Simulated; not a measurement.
# C2H6GaNO at 8 levels of theory: results, times and hardware

C2H6GaNO (SMILES C=N[CH2][GaH][OH]) has 11 atoms, and is taken here as neutral and with spin multiplicity 1. A run at the CCSD(T)/def2-TZVPP level (256 basis functions) finished in 4.7 min, on 4 threads of an Arm Neoverse V1.

Neighbour distances include: Ga–O 1.79 Å, Ga–C 1.99 Å, C–N 1.26 to 1.43 Å, Ga–H 1.56 Å. Single points, computed with an electronic-structure code. Hardware for each run: 4 threads of an Arm Neoverse V1.

| Method | Basis | Energy (hartree) | Correlation energy (hartree) | HOMO–LUMO gap (eV) | Dipole (D) | Wall time | Notes |
| --- | --- | --- | --- | --- | --- | --- | --- |
| PBE-D4 | def2-TZVPP (256 functions) | −2134.19683 | – | 4.26 | 2.34 | 2.8 s | also forces |
| r²SCAN-D4 | def2-TZVPP (256 functions) | −2134.60750 | – | 4.80 | 2.46 | 5.5 s | also forces |
| B3LYP-D4 | def2-TZVPP (256 functions) | −2134.80237 | – | 6.06 | 2.58 | 6.0 s | also forces |
| PBE0-D4 | def2-TZVPP (256 functions) | −2134.24250 | – | 6.55 | – | 3.7 s |  |
| ωB97X-V | def2-TZVPP (256 functions) | −2134.48760 | – | 10.83 | – | 9.5 s |  |
| B2PLYP | def2-TZVPP (256 functions) | −2134.20503 | – | – | – | 7.0 s | 13 frozen orbitals |
| MP2 | def2-QZVPP (497 functions) | −2133.22819 | −1.31184 | – | – | 36 s | 13 frozen orbitals |
| CCSD(T) | def2-TZVPP (256 functions) | −2132.94014 | −1.07413 | – | – | 4.7 min | 13 frozen orbitals |

With matching settings and hardware, r²SCAN-D4/def2-TZVPP took about 2.0 times as long as PBE-D4/def2-TZVPP, and B3LYP-D4/def2-TZVPP about 2.1 times. No ratio to PBE-D4/def2-TZVPP is drawn for the other higher levels, since the runs differ in settings.

The CCSD(T)/def2-TZVPP run was launched with `dft run in.yaml --threads 4 --pin off --events-out ev --progress --plain --max-ram 10444MiB`.

Times are wall-clock times, each measured once on a shared host, where other jobs can slow it. The times of the program are those of a development build of December 2026. Unless noted, its times include a search for a lower state from other starts. The results hold for the settings shown, and need not be converged.
